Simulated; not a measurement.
# Ca5Si3 at 3 levels of theory: results, times and hardware

Ca5Si3 has 8 atoms, and is taken here with a charge of +1 and with spin multiplicity 2. A run at the PBE0-D4/def2-TZVP level (291 basis functions) took 56 s, on 6 threads of an Intel Xeon at 2.7 GHz, building on an earlier run. Every run below took under five minutes.

Neighbour distances: Ca–Ca 3.24 to 4.09 Å, Ca–Si 2.65 to 3.03 Å, Si–Si 2.37 Å. Single points, computed with an electronic-structure code. Settings: def2-TZVP (291 functions); unrestricted; no search from other starts; started from an earlier run. Each run used 6 threads of an Intel Xeon at 2.7 GHz.

| Method | Energy (hartree) | Wall time | Notes |
| --- | --- | --- | --- |
| PBE-D4 | −4254.75577 | 56 s | also forces |
| r²SCAN-D4 | −4256.01019 | 82 s |  |
| PBE0-D4 | −4255.03612 | 56 s |  |

No ratio to PBE-D4 is drawn for r²SCAN-D4 or PBE0-D4, since the runs differ in settings. ⟨S²⟩ of the unrestricted determinant reaches 1.27, against 0.75 for a pure spin state.

The PBE0-D4 run was launched with `dft run in.yaml --threads 6 --pin off --events-out ev --progress --plain --max-ram 7833MiB`.

Times are wall-clock times, each measured once on a shared host, where other jobs can slow it. The program was a development build of December 2026, and later builds may differ in speed. Results belong to these settings; their convergence is not shown here.
